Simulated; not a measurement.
# What PBE and HSE06 cost for KYO2

The system is a crystal of composition KYO2. A run at the HSE06 level (4 atoms, 4×4×2 k mesh) needed 9.3 s, on 4 threads of an AMD EPYC 7R43 (Zen 3).

Cell: 4 atoms, space group P4/mmm, edges of 3.561, 3.561 and 4.764 Å, angles of 90°, 15.10 Å³ per atom. Single points with forces and stress, run with an electronic-structure code. Settings: plane waves to 420 eV with PAW; no spin polarisation. Each run used 4 threads of an AMD EPYC 7R43 (Zen 3).
- PBE (6×6×4 mesh): 0.86 s; gap 0.85 eV, pressure 2.2 GPa
- HSE06 (4×4×2 mesh; also fields on a grid): 9.3 s; gap 2.09 eV, pressure 0.1 GPa

No cost ratio is given, since the runs differ in settings.

The HSE06 run was launched with `dft run input.yaml --threads 4 --pin off --max-ram 3686MiB --backend cpu --events-out ev --progress --plain --runs-dir out`.

Each time is the wall time of a single run on a shared host, where other jobs can slow it. The program was a development build of December 2026, and later builds may differ in speed. Gaps are read on the k mesh, which can miss the band edges. The results hold for the settings shown, and need not be converged.
